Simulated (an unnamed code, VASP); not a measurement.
What PBE and HSE06 cost for MgSnSb2

The system is a crystal of composition MgSnSb2. A run at the HSE06 level (4 atoms, 4×4×2 shifted k mesh) took 8.9 min in VASP, with 1 MPI rank on an AMD EPYC (Zen 5).

Cell: 4 atoms, space group P-4m2, edges of 4.600, 4.600 and 6.555 Å, angles of 90°, 34.68 Å³ per atom. Single points with forces and stress, computed with VASP 6.6.1. Settings: plane waves to 520 eV with PAW (Mg, Sb, Sn_d); no spin polarisation.

Method  k mesh         Gap (eV)  Pressure (GPa)  Largest force (eV/Å)  Wall time  Hardware                                               Notes
PBE     6×6×4          none      1.2             0.127                 1.7 min    1 MPI rank, Intel Xeon Platinum 8259CL (Cascade Lake)
r²SCAN  4×4×4          none      0.1             0.011                 5.1 min    1 MPI rank, Intel Xeon Platinum 8259CL (Cascade Lake)
HSE06   4×4×2 shifted  1.45      −0.6            0.095                 8.9 min    1 MPI rank, AMD EPYC (Zen 5)                           also fields on a grid

No ratio to PBE is drawn for r²SCAN or HSE06, since the runs differ in hardware or settings. The times of r²SCAN and HSE06 include a first step with PBE, which took 58 s and 17 s.

Starting cell: 4 atoms, space group P-4m2, edges of 4.660, 4.660 and 6.585 Å, angles of 90°, 35.76 Å³ per atom. Relaxations of cell and atoms, computed with the unnamed code. Settings: a 6×6×4 k mesh; no spin polarisation. Hardware for each run: 2 threads of an Arm Neoverse N1.

Method  Basis        Relaxed volume (Å³/atom)  Gap (eV)
PBEsol  PAW, 420 eV  34.29                     none
r²SCAN  PAW, 500 eV  34.68                     none

Starting cell: 4 atoms, space group P-4m2, edges of 4.600, 4.600 and 6.555 Å, angles of 90°, 34.68 Å³ per atom. Relaxation of cell and atoms, run with VASP 6.6.1. Settings: plane waves to 600 eV with PAW (Mg, Sb, Sn_d); a 4×4×2 k mesh; no spin polarisation. HSE06 took 40 min with 4 MPI ranks on an Intel Xeon Platinum 8375C (Ice Lake). Result: relaxed volume 34.25 Å³/atom, gap 0.32 eV.

The time of HSE06 includes a first step with PBE, which took 16 s.

Each step of the HSE06 (single point) run was launched with:
    mpirun -np 1 vasp_std > vasp.out

Times are wall-clock times, each measured once on a shared host, where other jobs can slow it. The unnamed code was a development build of December 2026. Gaps are read on the k mesh, which can miss the band edges. The results hold for the settings shown, and need not be converged.
